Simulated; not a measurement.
What PBE and CCSDT(Q) cost for CGaS

CGaS has 3 atoms, and is taken here as neutral and with spin multiplicity 4, which need not be its ground state. A run at the CCSDT(Q)/cc-pVDZ level (59 basis functions) finished in 46 s, on 1 thread of an Intel Xeon Platinum 8488C (Sapphire Rapids). Every run below took under a minute.

Neighbour distances: Ga–S 2.40 Å, Ga–C 1.87 Å, C–S 1.73 Å. Single points, run with an electronic-structure code. Hardware for each run: 1 thread of an Intel Xeon Platinum 8488C (Sapphire Rapids).

Method    Basis                   Energy (hartree)  Correlation energy (hartree)  Dipole (D)  Wall time  Notes
LDA       cc-pVDZ (59 functions)  −2356.21390       –                             –           2.2 s      unrestricted
PBE       cc-pVDZ (59 functions)  −2360.46153       –                             –           4.5 s      unrestricted
r²SCAN    cc-pVDZ (59 functions)  −2360.90984       –                             3.00        6.0 s      unrestricted; also forces
HF        cc-pVDZ (59 functions)  −2358.48758       –                             –           2.4 s      unrestricted
B3LYP     cc-pVDZ (59 functions)  −2361.02832       –                             –           2.6 s      unrestricted
BHLYP     cc-pVDZ (59 functions)  −2360.91134       –                             –           3.1 s      unrestricted
PBE0      cc-pVDZ (59 functions)  −2360.52879       –                             3.18        3.1 s      unrestricted; also forces
B2PLYP    cc-pVDZ (59 functions)  −2360.37050       –                             –           3.9 s      20 frozen orbitals; unrestricted
MP2       6-31G (51 functions)    −2358.47710       −0.35901                      –           7.5 s      no frozen orbitals; unrestricted; density fitting
RPA@PBE   cc-pVDZ (59 functions)  −2358.91016       −0.46954                      –           6.0 s      20 frozen orbitals; unrestricted
BCCD(T)   cc-pVDZ (59 functions)  −2358.79398       −0.32075                      –           14 s       20 frozen orbitals; restricted open-shell
CCSDT(Q)  cc-pVDZ (59 functions)  −2358.79764       −0.31006                      –           46 s       20 frozen orbitals; unrestricted

No ratio to PBE/cc-pVDZ is drawn for the higher levels, because of different settings or searches for a lower state. The T1 diagnostic reaches 0.066, so coupled cluster is less dependable here than usual.

Another geometry was used too. Neighbour distances: Ga–S 2.42 Å, Ga–C 1.86 Å, C–S 1.75 Å. The geometry need not be a minimum. Single points, run with an electronic-structure code. Settings: cc-pVDZ (59 functions). Each run used 1 thread of an Intel Xeon Platinum 8488C (Sapphire Rapids).

Method          Energy (hartree)  Wall time  Notes
PBE             −2360.46176       4.5 s      unrestricted
SC-NEVPT2(7,5)  −2358.75148       9.5 s      frozen core; restricted open-shell

No ratio is drawn from the two times, since the runs differ in settings.

The CCSDT(Q)/cc-pVDZ run was launched with:
    dft run in.yaml --threads 1 --pin off --events-out ev --progress --plain --max-ram 2393MiB

Each time is the wall time of a single run on a host shared with other jobs, which makes it rough. The program was a development build of December 2026, and later builds may differ in speed. Unless noted, its times include a search for a lower state from other starts. Results belong to these settings; their convergence is not shown here.
